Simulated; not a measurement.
# How long does CCSD(T) take for C5H9ClS?

C5H9ClS (SMILES CC(=S)CCCCl) has 16 atoms, and is taken here as neutral and with spin multiplicity 1. A run at the CCSD(T)/def2-SVP level (151 basis functions) needed 41 s, on 4 threads of an Arm Neoverse V1. Every run below took under a minute.

Neighbour distances: C–Cl 1.82 Å, C–S 1.64 Å, C–C 1.50 to 1.54 Å, C–H 1.10 to 1.11 Å. Single points, computed with an electronic-structure code. Each run used 4 threads of an Arm Neoverse V1.
- MP2 (def2-TZVPP, 365 functions; 15 frozen orbitals): 20 s; energy −1052.90696 hartree, correlation energy −1.21668 hartree
- CCSD(T) (def2-SVP, 151 functions; 15 frozen orbitals): 41 s; energy −1052.26466 hartree, correlation energy −1.08177 hartree

No ratio is drawn from the two times, since the runs differ in settings.

Another geometry was used too. Neighbour distances: C–Cl 1.78 Å, C–S 1.62 Å, C–C 1.49 to 1.54 Å, C–H 1.09 Å. Single point, computed with an electronic-structure code. Settings: def2-SVP (151 functions); no search from other starts. r²SCAN-D4 took 2.7 s on 4 threads of an Arm Neoverse V1. Result: energy −1053.74144 hartree.

The CCSD(T)/def2-SVP run was launched with `dft run input.yaml --threads 4 --pin off --max-ram 7830MiB --events-out events.jsonl --progress --plain --runs-dir runs`.

Each time is the wall time of a single run on a shared host, where other jobs can slow it. The program was a development build of December 2026, and later builds may differ in speed. Unless noted, its times include a search for a lower state from other starts. Results belong to these settings; their convergence is not shown here.
